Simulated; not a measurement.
What HF and r²SCAN cost for CH2AlCuGe

CH2AlCuGe has 6 atoms, and is taken here as neutral and with spin multiplicity 1. A run at the r²SCAN-D4/def2-SVP level (105 basis functions) took 3.3 s, on 2 threads of an Arm Neoverse V2. Every run below took under ten seconds.

Neighbour distances include: Cu–Al 2.32 Å, Ge–C 1.79 Å, Cu–C 1.98 Å, Al–H 1.62 Å. Single points, run with an electronic-structure code. Each one ran with 2 threads of an Arm Neoverse V2.

Method     Basis                     Energy (hartree)  Wall time  Notes
r²SCAN-D4  def2-SVP (105 functions)  −3998.50658       3.3 s      no search from other starts
HF         STO-3G (52 functions)     −3949.51731       2.8 s

No ratio is drawn from the two times, since the runs differ in settings.

The r²SCAN-D4/def2-SVP run was launched with:
    dft run input.yaml --threads 2 --pin off --max-ram 4350MiB --events-out events.jsonl --progress --plain --runs-dir runs

Each time is the wall time of a single run on a host shared with other jobs, which makes it rough. The times of the program are those of a development build of December 2026. Unless noted, its times include a search for a lower state from other starts. The results hold for the settings shown, and need not be converged.
